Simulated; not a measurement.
# How long does r²SCAN take for AlSiNH3F?

AlSiNH3F (SMILES [F][AlH2-][N+]#[SiH]) has 7 atoms, and is taken here as neutral and with spin multiplicity 1. A run at the r²SCAN-D4/def2-SVP level (79 basis functions) took 4.2 s, on 1 thread of an AMD EPYC (Zen 3).

Neighbour distances include: Al–F 1.68 Å, Si–N 1.57 Å, Al–N 2.10 Å, Si–H 1.45 Å. Single points, computed with an electronic-structure code. Each run used 1 thread of an AMD EPYC (Zen 3).
- r²SCAN-D4 (def2-SVP, 79 functions; no search from other starts): 4.2 s; energy −687.86023 hartree, HOMO–LUMO gap 1.97 eV
- HF (STO-3G, 31 functions): 0.43 s; energy −678.00843 hartree

No cost ratio is given, since the runs differ in settings.

The r²SCAN-D4/def2-SVP run was launched with `dft run input.yaml --threads 1 --pin off --max-ram 2610MiB --events-out events.jsonl --progress --plain --runs-dir runs`.

Times are wall-clock times, each measured once on a shared host, where other jobs can slow it. The times of the program are those of a development build of December 2026. Unless noted, its times include a search for a lower state from other starts. The results hold for the settings shown, and need not be converged.
